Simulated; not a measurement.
# Timings for CuSe5: PBE, PBE0 and more

CuSe5 has 6 atoms, and is taken here with a charge of −1 and with spin multiplicity 1. A run at the PBE0-D4/def2-TZVPD level (333 basis functions) needed 21 s, on 4 threads of an Arm Neoverse V2.

Neighbour distances: Se–Se 2.37 to 2.38 Å, Cu–Se 2.27 Å. Single points, run with an electronic-structure code. Settings: def2-TZVPD (333 functions); no search from other starts. Hardware for each run: 4 threads of an Arm Neoverse V2.
- PBE-D4 (started from an earlier run): 9.0 s; energy −13646.55241 hartree, HOMO–LUMO gap 1.30 eV
- r²SCAN-D4 (started from an earlier run): 18 s; energy −13648.50122 hartree, HOMO–LUMO gap 1.54 eV
- PBE0-D4: 21 s; energy −13646.91028 hartree, HOMO–LUMO gap 3.09 eV

No ratio to PBE-D4 is drawn for r²SCAN-D4 or PBE0-D4, because of different settings or a start from an earlier run.

The PBE0-D4 run was launched with `dft run in.yaml --threads 4 --pin off --events-out ev --progress --plain --max-ram 4787MiB`.

Each time is the wall time of a single run on a host shared with other jobs, which makes it rough. The program was a development build of December 2026, and later builds may differ in speed. The results hold for the settings shown, and need not be converged.
